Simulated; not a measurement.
# Si50H52 at 2 levels of theory: results, times and hardware

Si50H52 has 102 atoms, and is taken here as neutral and with spin multiplicity 3, which need not be its ground state. A run at the PBE0-D4/def2-SVP level (1160 basis functions) took 95 s, on one NVIDIA H100 GPU and 11 threads of an AMD EPYC 7R13 (Zen 3).

Neighbour distances: Si–Si 2.35 to 2.36 Å, Si–H 1.51 Å. Single points, computed with an electronic-structure code. Settings: def2-SVP (1160 functions); unrestricted; no search from other starts; density fitting. Each run used one NVIDIA H100 GPU and 11 threads of an AMD EPYC 7R13 (Zen 3).

| Method | Energy (hartree) | Wall time | Notes |
| --- | --- | --- | --- |
| PBE-D4 | −14495.08016 | 41 s | started from an earlier run |
| PBE0-D4 | −14496.51807 | 95 s |  |

No ratio is drawn from the two times, since the runs differ in settings.

The PBE0-D4 run was launched with `dft run in.yaml --threads 11 --pin off --events-out ev --progress --plain --max-ram 174080MiB --backend cuda --devices 0, --max-vram 75GiB`.

Times are wall-clock times, each measured once on a host shared with other jobs, which makes it rough. The program was a development build of December 2026, and later builds may differ in speed. Results belong to these settings; their convergence is not shown here.
